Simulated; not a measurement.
# Timings for AlSiPH2: HF and r²SCAN

AlSiPH2 has 5 atoms, and is taken here as neutral and with spin multiplicity 3, which need not be its ground state. A run at the r²SCAN-D4/def2-SVP level (64 basis functions) finished in 6.6 s, on 1 thread of an AMD EPYC (Zen 3). Every run below took under ten seconds.

Neighbour distances: Si–P 2.25 Å, Al–P 2.42 Å, Al–Si 2.49 Å, Al–H 1.57 Å. Single points, computed with an electronic-structure code. Settings: unrestricted. Each one ran with 1 thread of an AMD EPYC (Zen 3).
- r²SCAN-D4 (def2-SVP, 64 functions; no search from other starts): 6.6 s; energy −874.02617 hartree
- HF (STO-3G, 29 functions): 2.0 s; energy −862.57074 hartree

No ratio is drawn from the two times, since the runs differ in settings.

The r²SCAN-D4/def2-SVP run was launched with `dft run input.yaml --threads 1 --pin off --max-ram 2610MiB --events-out events.jsonl --progress --plain --runs-dir runs`.

Times are wall-clock times, each measured once on a shared host, where other jobs can slow it. The times of the program are those of a development build of December 2026. Unless noted, its times include a search for a lower state from other starts. Results belong to these settings; their convergence is not shown here.
